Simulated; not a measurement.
# How long does r²SCAN take for CH6FGeNO?

CH6FGeNO (SMILES [NH3+][Ge-]([F])[CH2]O) has 11 atoms, and is taken here as neutral and with spin multiplicity 1. A run at the r²SCAN-D4/def2-SVP level (118 basis functions) needed 6.3 s, on 2 threads of an AMD EPYC (Zen 3).

Neighbour distances include: Ge–F 1.86 Å, Ge–N 2.25 Å, Ge–C 2.10 Å, C–O 1.45 Å. Single points, computed with an electronic-structure code. Hardware for each run: 2 threads of an AMD EPYC (Zen 3).

| Method | Basis | Energy (hartree) | Wall time | Notes |
| --- | --- | --- | --- | --- |
| r²SCAN-D4 | def2-SVP (118 functions) | −2347.95721 | 6.3 s | no search from other starts |
| HF | STO-3G (44 functions) | −2318.22820 | 1.2 s |  |

No cost ratio is given, since the runs differ in settings.

The r²SCAN-D4/def2-SVP run was launched with `dft run input.yaml --threads 2 --pin off --max-ram 4350MiB --events-out events.jsonl --progress --plain --runs-dir runs`.

Each time is the wall time of a single run on a shared host, where other jobs can slow it. The program was a development build of December 2026, and later builds may differ in speed. Unless noted, its times include a search for a lower state from other starts. Results belong to these settings; their convergence is not shown here.
